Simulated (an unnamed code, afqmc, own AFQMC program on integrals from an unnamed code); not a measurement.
# The cost of calculations on CrN2H4O

CrN2H4O has 8 atoms, and is taken here as neutral and with spin multiplicity 1. A run at the CCSD(T)/def2-QZVPP level (384 basis functions) finished in 25 s in the unnamed code, on one NVIDIA H100 GPU and 1 thread of an AMD EPYC 7R13 (Zen 3).

Neighbour distances: Cr–O 1.52 Å, Cr–N 1.79 Å, N–H 1.02 Å. Single points, run with the unnamed code. Each run used one NVIDIA H100 GPU and 1 thread of an AMD EPYC 7R13 (Zen 3).

| Method | Basis | Energy (hartree) | Correlation energy (hartree) | Wall time | Notes |
| --- | --- | --- | --- | --- | --- |
| PBE | def2-TZVP (162 functions) | −1231.31572 | – | 7.0 s | unrestricted |
| r²SCAN | def2-TZVP (162 functions) | −1231.61396 | – | 8.5 s | unrestricted |
| HF | def2-SVP (93 functions) | −1228.96987 | – | 8.5 s | unrestricted |
| B3LYP | def2-TZVP (162 functions) | −1231.74049 | – | 6.5 s | unrestricted |
| PBE0 | def2-TZVP (162 functions) | −1231.27826 | – | 6.0 s | unrestricted |
| ωB97M-V | def2-TZVP (162 functions) | −1231.55979 | – | 12 s | unrestricted |
| B2PLYP | def2-TZVP (162 functions) | −1231.31332 | – | 9.0 s | 12 frozen orbitals; unrestricted |
| CCSD(T) | def2-TZVPP (213 functions) | −1230.38010 | −1.03158 | 8.5 s | 12 frozen orbitals |
| CCSD(T) | def2-QZVPP (384 functions) | −1230.46715 | −1.08756 | 25 s | 12 frozen orbitals |

No ratio to PBE/def2-TZVP is drawn for the higher levels, because of different settings or searches for a lower state. ⟨S²⟩ of the unrestricted determinant reaches 1.67, against 0.00 for a pure spin state. The T1 diagnostic reaches 0.048, so coupled cluster is less dependable here than usual.

The geometry is the same as above. Single point, run with afqmc (an in-house AFQMC program). Settings: def2-SVP (93 functions); 26 correlated electrons; integrals made beforehand; AFQMC/CISD (phaseless, with the CISD trial state; statistical error 0.46 millihartree) on one NVIDIA H100 GPU and 2 threads of an AMD EPYC 7R13 (Zen 3). Result: energy −1229.79726 hartree.

The CCSD(T)/def2-QZVPP run was launched with `dft run in.yaml --threads 1 --pin off --events-out ev --progress --plain --max-ram 16896MiB --backend cuda --devices 0, --max-vram 18GiB`.

Times are wall-clock times, each measured once on a shared host, where other jobs can slow it. Other jobs may have used the GPU too. The times of the unnamed code are those of a development build of December 2026. Unless noted, its times include a search for a lower state from other starts. Results belong to these settings; their convergence is not shown here.
